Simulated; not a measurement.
GeSiH4Cl2 at 2 levels of theory: results, times and hardware

GeSiH4Cl2 has 8 atoms, and is taken here as neutral and with spin multiplicity 1. A run at the r²SCAN-D4/def2-SVP level (106 basis functions) took 2.8 s, on 2 threads of an Arm Neoverse V2. Every run below took under ten seconds.

Neighbour distances include: Ge–Cl 2.40 Å, Ge–Si 2.41 Å, Si–Cl 2.02 to 2.33 Å, Ge–H 1.63 Å. No bond of normal length joins GeSiH2Cl2, H and H, which come within 0.78 Å. Single points, computed with an electronic-structure code. Each run used 2 threads of an Arm Neoverse V2.

Method     Basis                     Energy (hartree)  HOMO–LUMO gap (eV)  Wall time  Notes
r²SCAN-D4  def2-SVP (106 functions)  −3288.59142       3.67                2.8 s      no search from other starts
HF         STO-3G (49 functions)     −3248.84060       –                   0.26 s

No cost ratio is given, since the runs differ in settings.

The r²SCAN-D4/def2-SVP run was launched with:
    dft run input.yaml --threads 2 --pin off --max-ram 4350MiB --events-out events.jsonl --progress --plain --runs-dir runs

Each time is the wall time of a single run on a host shared with other jobs, which makes it rough. The program was a development build of December 2026, and later builds may differ in speed. Unless noted, its times include a search for a lower state from other starts. Results belong to these settings; their convergence is not shown here.
